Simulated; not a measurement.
# What PBE and HSE06 cost for Mg26HO27

The system is a supercell of composition Mg26HO27 with a charge of +1 per cell. A run at the HSE06 level (54 atoms, 1×1×1 shifted k mesh) needed 4.8 min, on 8 threads of an AMD EPYC 9R45 (Zen 5), building on an earlier run.

Cell: 54 atoms, edges of 9.025 Å, angles of 60°, 9.63 Å³ per atom. Single points with forces, run with an electronic-structure code. Settings: spin-polarised; total moment held. Hardware for each run: 8 threads of an AMD EPYC 9R45 (Zen 5).
- PBE (plane waves to 420 eV with PAW (an earlier set); 1×1×1 shifted mesh; started from an earlier run): 3.4 s; gap 0.08 eV, largest force 0.013 eV/Å, net moment 2.00 μB
- r²SCAN (plane waves to 500 eV with PAW (an earlier set); 2×2×2 shifted mesh): 25 s; no gap, largest force 0.394 eV/Å, net moment 2.00 μB
- HSE06 (plane waves to 420 eV with PAW (an earlier set); 1×1×1 shifted mesh; started from an earlier run; also populations, field gradients and analysis of states): 4.8 min; gap 0.40 eV, largest force 0.709 eV/Å, net moment 2.00 μB

No ratio to PBE is drawn for r²SCAN or HSE06, since the runs differ in settings. From PBE to HSE06 the gap goes from 0.08 to 0.40 eV. At one k point in this cell, the results of HSE06 may be off.

The HSE06 run was launched with `dft run input.yaml --threads 8 --pin off --max-ram 19783MiB --backend cpu --events-out ev --progress --plain --runs-dir out`.

Times are wall-clock times, each measured once on a shared host, where other jobs can slow it. The program was a development build of December 2026, and later builds may differ in speed. With spin, its times can include a search for a lower state. Gaps lie between the cell's highest filled and lowest empty level on the k mesh. The 1×1×1 mesh is coarse, and a denser one would cost more. The results hold for the settings shown, and need not be converged.
